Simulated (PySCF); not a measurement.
# C4H7NO: results and run times by method

C4H7NO (SMILES C=NC1CCO1) has 13 atoms, and is taken here as neutral and with spin multiplicity 1. An NMR calculation at the PBE0/pcSseg-1 level (137 basis functions) needed 19 s in PySCF, on 1 thread of an Arm Neoverse N1. Every run below took under a minute.

Neighbour distances: C–O 1.43 to 1.44 Å, C–N 1.25 to 1.41 Å, C–C 1.53 to 1.54 Å, C–H 1.08 to 1.10 Å. NMR calculations, computed with PySCF 2.14.0 (with in-house routines). Settings: density fitting. Each run used 1 thread of an Arm Neoverse N1.
- B3LYP (MINI, 37 functions): 4.5 s; mean C shielding 145.8 ppm, mean H shielding 25.42 ppm, HOMO–LUMO gap 5.97 eV
- PBE0 (pcSseg-1, 137 functions; also field gradients): 19 s; mean C shielding 99.7 ppm, mean H shielding 26.55 ppm, HOMO–LUMO gap 7.01 eV

No cost ratio is given, since the runs differ in settings.

Times are wall-clock times, each measured once on a host shared with other jobs, which makes it rough. The results hold for the settings shown, and need not be converged.
